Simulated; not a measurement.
# Timings for AlBH3: PBE, CCSDT(Q) and more

AlBH3 has 5 atoms, and is taken here as neutral and with spin multiplicity 2. A run at the CCSDT(Q)/cc-pVTZ level (106 basis functions) needed 10 s, on one NVIDIA H100 GPU and 2 threads of an AMD EPYC 7R13 (Zen 3). Every run below took under a minute.

Neighbour distances: Al–B 2.04 Å, Al–H 1.59 Å, B–H 1.19 Å. Single points, computed with an electronic-structure code. Settings: cc-pVTZ (106 functions); unrestricted.

| Method | Energy (hartree) | Correlation energy (hartree) | Dipole (D) | Wall time | Hardware | Notes |
| --- | --- | --- | --- | --- | --- | --- |
| PBE | −268.78054 | – | – | 1.9 s | 1 × NVIDIA H100 + 2 threads, AMD EPYC 7R13 (Zen 3) |  |
| r²SCAN | −268.92478 | – | 0.86 | 5.5 s | 1 × NVIDIA H100 + 2 threads, AMD EPYC 7R13 (Zen 3) | also forces |
| HF | −268.26639 | – | – | 2.2 s | 1 thread, AMD EPYC 7R13 (Zen 3) |  |
| B3LYP | −269.00595 | – | – | 3.4 s | 1 × NVIDIA H100 + 2 threads, AMD EPYC 7R13 (Zen 3) |  |
| PBE0 | −268.81584 | – | 0.90 | 3.8 s | 1 × NVIDIA H100 + 2 threads, AMD EPYC 7R13 (Zen 3) | also forces |
| ωB97M-V | −268.92951 | – | 0.92 | 4.2 s | 1 × NVIDIA H100 + 2 threads, AMD EPYC 7R13 (Zen 3) | also forces |
| B2PLYP | −268.82455 | – | – | 2.4 s | 1 × NVIDIA H100 + 2 threads, AMD EPYC 7R13 (Zen 3) | 6 frozen orbitals |
| RPA@PBE | −268.59873 | −0.35547 | – | 2.0 s | 1 × NVIDIA H100 + 2 threads, AMD EPYC 7R13 (Zen 3) | 6 frozen orbitals |
| CCSD(T) | −268.46185 | −0.19545 | – | 4.7 s | 1 × NVIDIA H100 + 2 threads, AMD EPYC 7R13 (Zen 3) | 6 frozen orbitals; also forces |
| CCSDT(Q) | −268.46323 | −0.19683 | – | 10 s | 1 × NVIDIA H100 + 2 threads, AMD EPYC 7R13 (Zen 3) | 6 frozen orbitals |

No ratio to PBE is drawn for the higher levels, because of different settings or searches for a lower state. CCSDT(Q) lies 1.38 millihartree below CCSD(T).

The CCSDT(Q) run was launched with `dft run in.yaml --threads 2 --pin off --events-out ev --progress --plain --max-ram 15360MiB --backend cuda --devices 0, --max-vram 18GiB`.

Times are wall-clock times, each measured once on a shared host, where other jobs can slow it. Other jobs may have used the GPU too. The times of the program are those of a development build of December 2026. Unless noted, its times include a search for a lower state from other starts. Results belong to these settings; their convergence is not shown here.
